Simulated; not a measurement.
# The cost of calculations on C24H14Se6

C24H14Se6 (SMILES c1c[se]c(-c2ccc(-c3ccc(-c4ccc(-c5ccc(-c6ccc[se]6)[se]5)[se]4)[se]3)[se]2)c1) has 44 atoms, and is taken here as neutral and with spin multiplicity 1. A run at the RPA@PBE/def2-SVP level (598 basis functions) took 21 s, on one NVIDIA H100 GPU and 2 threads of an AMD EPYC 7R13 (Zen 3), building on an earlier run. Every run below took under a minute.

Neighbour distances: C–Se 1.86 to 1.89 Å, C–C 1.37 to 1.44 Å, C–H 1.09 Å. Single points, computed with an electronic-structure code. Settings: no search from other starts. Each one ran with one NVIDIA H100 GPU and 2 threads of an AMD EPYC 7R13 (Zen 3).

| Method | Basis | Energy (hartree) | Correlation energy (hartree) | HOMO–LUMO gap (eV) | Wall time | Notes |
| --- | --- | --- | --- | --- | --- | --- |
| LDA | def2-SVP (598 functions) | −15300.96006 | – | 1.39 | 5.0 s | density fitting; started from an earlier run |
| PBE-D4 | def2-SVP (598 functions) | −15326.63066 | – | 1.39 | 4.3 s | density fitting; started from an earlier run |
| r²SCAN-D4 | def2-SVP (598 functions) | −15329.31295 | – | 1.49 | 5.5 s | density fitting; started from an earlier run |
| HF | 6-31G (406 functions) | −15313.39859 | – | 6.72 | 3.2 s | density fitting |
| B3LYP-D4 | 6-31G (406 functions) | −15330.15876 | – | 2.34 | 4.6 s | density fitting |
| PBE0-D4 | def2-SVP (598 functions) | −15327.12531 | – | 2.57 | 8.0 s | density fitting; started from an earlier run; also forces |
| r²SCAN0-D4 | def2-SVP (598 functions) | −15329.12885 | – | 2.63 | 7.5 s | density fitting; started from an earlier run |
| RPA@PBE | def2-SVP (598 functions) | −15319.92274 | −6.76885 | – | 21 s | 78 frozen orbitals; started from an earlier run |

No ratio to PBE-D4/def2-SVP is drawn for the higher levels, because of different settings or a start from an earlier run.

The RPA@PBE/def2-SVP run was launched with `dft run in.yaml --threads 2 --pin off --events-out ev --progress --plain --max-ram 22528MiB --backend cuda --devices 0, --max-vram 18GiB`.

Each time is the wall time of a single run on a host shared with other jobs, which makes it rough. Other jobs may have used the GPU too. The program was a development build of December 2026, and later builds may differ in speed. The results hold for the settings shown, and need not be converged.
